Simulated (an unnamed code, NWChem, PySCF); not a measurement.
The cost of calculations on B2H3OCl

B2H3OCl (SMILES BOBCl) has 7 atoms, and is taken here as neutral and with spin multiplicity 1. A run at the CCSD(T)/def2-TZVPP level (177 basis functions) needed 26 s in the unnamed code, on 2 threads of an Arm Neoverse V2.

Neighbour distances: B–Cl 1.76 Å, B–O 1.32 to 1.34 Å, B–H 1.19 to 1.20 Å. Single points, computed with the unnamed code. Settings: def2-TZVPP (177 functions). Hardware for each run: 2 threads of an Arm Neoverse V2.

Method     Energy (hartree)  Correlation energy (hartree)  HOMO–LUMO gap (eV)  Wall time  Notes
PBE-D4     −586.74033        –                             –                   1.4 s
r²SCAN-D4  −586.99333        –                             –                   2.6 s
B3LYP-D4   −587.13378        –                             –                   1.9 s
PBE0-D4    −586.79171        –                             7.82                1.9 s
ωB97M-V    −587.02411        –                             –                   6.0 s
CCSD(T)    −586.33997        −0.67911                      –                   26 s       8 frozen orbitals

At the same numerical settings on the same kind of machine, r²SCAN-D4 took about 1.9 times as long as PBE-D4, ωB97M-V about 4.5 times and CCSD(T) about 19 times.

Another geometry was used too. Neighbour distances: B–Cl 1.76 Å, B–O 1.33 to 1.34 Å, B–H 1.20 to 1.21 Å. NMR calculation, computed with PySCF 2.14.0 (with in-house routines). Settings: pcSseg-2 (193 functions); density fitting. PBE0 result: mean H shielding 25.73 ppm, HOMO–LUMO gap 7.78 eV.

Another geometry was used too. Neighbour distances: B–Cl 1.74 Å, B–O 1.30 Å, B–H 1.18 Å. Single points with forces, run with NWChem 7.3.0. Hardware for each run: 1 thread of an AMD EPYC 9R45 (Zen 5).

Method  Basis                    Energy (hartree)  HOMO–LUMO gap (eV)  Dipole (D)
PBE     pcseg-1 (75 functions)   −586.62890        5.53                1.09
HF      def2-SVP (75 functions)  −585.35544        15.20               1.13
PBE0    def2-SVP (75 functions)  −586.48619        7.97                0.85

No ratio to PBE/pcseg-1 is drawn for PBE0/def2-SVP, since the runs differ in settings.

The CCSD(T)/def2-TZVPP run was launched with:
    dft run in.yaml --threads 2 --pin off --events-out ev --progress --plain --max-ram 4352MiB

Each time is the wall time of a single run on a shared host, where other jobs can slow it. The unnamed code was a development build of December 2026, and later builds may differ in speed. Unless noted, its times include a search for a lower state from other starts. The results hold for the settings shown, and need not be converged.
